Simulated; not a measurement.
# C10H10F4GeN2: results and run times by method

C10H10F4GeN2 has 27 atoms, and is taken here with a charge of −1 and with spin multiplicity 2. A run at the PBE0-D4/def2-TZVP level (604 basis functions) took 5.5 s, on one NVIDIA H100 GPU and 2 threads of an AMD EPYC 7R13 (Zen 3). Every run below took under a minute.

Neighbour distances include: Ge–F 1.80 Å, Ge–N 2.06 Å, C–N 1.35 Å, C–C 1.40 Å. Single points, computed with an electronic-structure code. Settings: def2-TZVP (604 functions); unrestricted; no search from other starts; density fitting. Hardware for each run: one NVIDIA H100 GPU and 2 threads of an AMD EPYC 7R13 (Zen 3).

| Method | Energy (hartree) | Wall time | Notes |
| --- | --- | --- | --- |
| PBE-D4 | −2972.26158 | 4.1 s | started from an earlier run |
| PBE0-D4 | −2972.32747 | 5.5 s |  |
| ωB97X-V | −2973.05289 | 11 s | started from an earlier run |

No ratio to PBE-D4 is drawn for PBE0-D4 or ωB97X-V, because of different settings or a start from an earlier run. The highest filled level lies above zero in at least one run, where the extra charge is then held only by the finite basis.

The PBE0-D4 run was launched with `dft run in.yaml --threads 2 --pin off --events-out ev --progress --plain --max-ram 22528MiB --backend cuda --devices 0, --max-vram 18GiB`.

Times are wall-clock times, each measured once on a shared host, where other jobs can slow it. Other jobs may have used the GPU too. The times of the program are those of a development build of December 2026. The results hold for the settings shown, and need not be converged.
